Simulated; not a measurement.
# How long does HSE06 take for Rb30CdBr32?

The system is a supercell of composition Rb30CdBr32. A run at the HSE06 level (63 atoms, 1×1×1 shifted k mesh) took 43 s, on one NVIDIA GB300 GPU and 8 threads of an Arm Neoverse V2. Every run below took under a minute.

Cell: 63 atoms, edges of 13.700 Å, angles of 90°, 40.82 Å³ per atom. Single points with forces, populations and analysis of states, computed with an electronic-structure code. Settings: a 1×1×1 shifted k mesh; no spin polarisation; symmetry off. Hardware for each run: one NVIDIA GB300 GPU and 8 threads of an Arm Neoverse V2.

| Method | Basis | Gap (eV) | Largest force (eV/Å) | Wall time |
| --- | --- | --- | --- | --- |
| r²SCAN | PAW, 500 eV | 4.20 | 0.115 | 10 s |
| HSE06 | PAW, 420 eV | 4.90 | 0.095 | 43 s |

No cost ratio is given, since the runs differ in settings.

The HSE06 run was launched with `dft run in.yaml --threads 8 --pin off --max-ram 118750MiB --runs-dir r --events-out ev --progress --plain --backend cuda --devices 0,`.

Each time is the wall time of a single run on a shared host, where other jobs can slow it. Other jobs may have used the GPU too. The times of the program are those of a development build of December 2026. Gaps lie between the cell's highest filled and lowest empty level on the k mesh. Results belong to these settings; their convergence is not shown here.
